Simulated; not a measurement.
The cost of calculations on C3H8Ga

C3H8Ga has 12 atoms, and is taken here with a charge of +1 and with spin multiplicity 1. A run at the r²SCAN-D4/def2-SVP level (114 basis functions) finished in 1.7 s, on 2 threads of an Intel Xeon at 2.7 GHz.

Neighbour distances: C–C 1.50 to 1.56 Å, Ga–H 1.55 Å, C–H 1.08 to 1.09 Å. No bond of normal length joins C3H6 and GaH2, which come within 2.51 Å. Single points, run with an electronic-structure code. Each one ran with 2 threads of an Intel Xeon at 2.7 GHz.

Method     Basis                     Energy (hartree)  Wall time  Notes
r²SCAN-D4  def2-SVP (114 functions)  −2043.24787       1.7 s      no search from other starts
HF         STO-3G (41 functions)     −2017.48319       0.28 s

No ratio is drawn from the two times, since the runs differ in settings.

The r²SCAN-D4/def2-SVP run was launched with:
    dft run input.yaml --threads 2 --pin off --max-ram 4350MiB --events-out events.jsonl --progress --plain --runs-dir runs

Each time is the wall time of a single run on a host shared with other jobs, which makes it rough. The program was a development build of December 2026, and later builds may differ in speed. Unless noted, its times include a search for a lower state from other starts. Results belong to these settings; their convergence is not shown here.
